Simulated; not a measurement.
# How long does RPA@HF take for SnSiH5Cl?

SnSiH5Cl (SMILES Cl[SiH2][SnH3]) has 8 atoms, and is taken here as neutral and with spin multiplicity 3, which need not be its ground state. A run at the RPA@HF/STO-3G level (50 basis functions) finished in 1.7 s, on 2 threads of an Arm Neoverse V1.

Neighbour distances: Sn–Si 2.56 Å, Si–Cl 2.06 Å, Sn–H 1.71 Å, Si–H 1.48 Å. Single point, computed with an electronic-structure code. Settings: STO-3G (50 functions); unrestricted. RPA@HF (no frozen orbitals) took 1.7 s on 2 threads of an Arm Neoverse V1. Result: energy −6706.27581 hartree, correlation energy −0.11888 hartree.

Another geometry was used too. Neighbour distances: Sn–Si 2.52 Å, Si–Cl 1.99 Å, Sn–H 1.67 Å, Si–H 1.45 Å. Single point, computed with an electronic-structure code. Settings: def2-SVP (87 functions); unrestricted; no search from other starts; core potential. r²SCAN-D4 took 3.0 s on 2 threads of an Arm Neoverse V2. Result: energy −966.58693 hartree.

The RPA@HF/STO-3G run was launched with `dft run in.yaml --threads 2 --pin off --events-out ev --progress --plain --max-ram 4352MiB`.

Each time is the wall time of a single run on a host shared with other jobs, which makes it rough. The program was a development build of December 2026, and later builds may differ in speed. Unless noted, its times include a search for a lower state from other starts. The results hold for the settings shown, and need not be converged.
